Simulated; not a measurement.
# What PBE and CCSD(T) cost for MgSiH3OF

MgSiH3OF (SMILES [F][Mg][O][SiH3]) has 7 atoms, and is taken here as neutral and with spin multiplicity 1. A run at the CCSD(T)/def2-QZVPP level (337 basis functions) took 10 s, on one NVIDIA H100 GPU and 2 threads of an AMD EPYC 7R13 (Zen 3). Every run below took under a minute.

Neighbour distances: Si–O 1.61 Å, Mg–F 1.75 Å, Mg–O 1.78 Å, Si–H 1.49 Å. Single points, run with an electronic-structure code.

| Method | Basis | Energy (hartree) | Correlation energy (hartree) | HOMO–LUMO gap (eV) | Dipole (D) | Wall time | Hardware | Notes |
| --- | --- | --- | --- | --- | --- | --- | --- | --- |
| PBE-D4 | def2-TZVPP (178 functions) | −666.22859 | – | 4.39 | 0.06 | 1.8 s | 2 threads, AMD EPYC 7R13 (Zen 3) | also forces |
| r²SCAN-D4 | def2-TZVPP (178 functions) | −666.55477 | – | 5.27 | 0.08 | 3.0 s | 2 threads, AMD EPYC 7R13 (Zen 3) | also forces |
| B3LYP-D4 | def2-TZVPP (178 functions) | −666.73969 | – | 6.03 | 0.17 | 2.6 s | 2 threads, AMD EPYC 7R13 (Zen 3) | also forces |
| PBE0-D4 | def2-TZVPP (178 functions) | −666.27676 | – | 6.58 | – | 1.8 s | 2 threads, AMD EPYC 7R13 (Zen 3) |  |
| ωB97M-V | def2-TZVPP (178 functions) | −666.60227 | – | 10.16 | 0.13 | 6.5 s | 2 threads, AMD EPYC 7R13 (Zen 3) | also forces |
| B2PLYP | def2-TZVPP (178 functions) | −666.40400 | – | – | – | 3.5 s | 2 threads, AMD EPYC 7R13 (Zen 3) | 8 frozen orbitals |
| CCSD(T) | def2-TZVPP (178 functions) | −665.70482 | −0.86132 | – | – | 1.9 s | 1 × NVIDIA H100 + 2 threads, AMD EPYC 7R13 (Zen 3) | 8 frozen orbitals |
| CCSD(T) | def2-QZVPP (337 functions) | −665.83043 | −0.95764 | – | – | 10 s | 1 × NVIDIA H100 + 2 threads, AMD EPYC 7R13 (Zen 3) | 8 frozen orbitals |

With matching settings and hardware, r²SCAN-D4/def2-TZVPP took about 1.6 times as long as PBE-D4/def2-TZVPP, and ωB97M-V/def2-TZVPP about 3.6 times. No ratio to PBE-D4/def2-TZVPP is drawn for some of the others, since the runs differ in hardware or settings.

The CCSD(T)/def2-QZVPP run was launched with `dft run in.yaml --threads 2 --pin off --events-out ev --progress --plain --max-ram 22528MiB --backend cuda --devices 0, --max-vram 18GiB`.

Times are wall-clock times, each measured once on a shared host, where other jobs can slow it. Other jobs may have used the GPU too. The program was a development build of December 2026, and later builds may differ in speed. Unless noted, its times include a search for a lower state from other starts. Results belong to these settings; their convergence is not shown here.
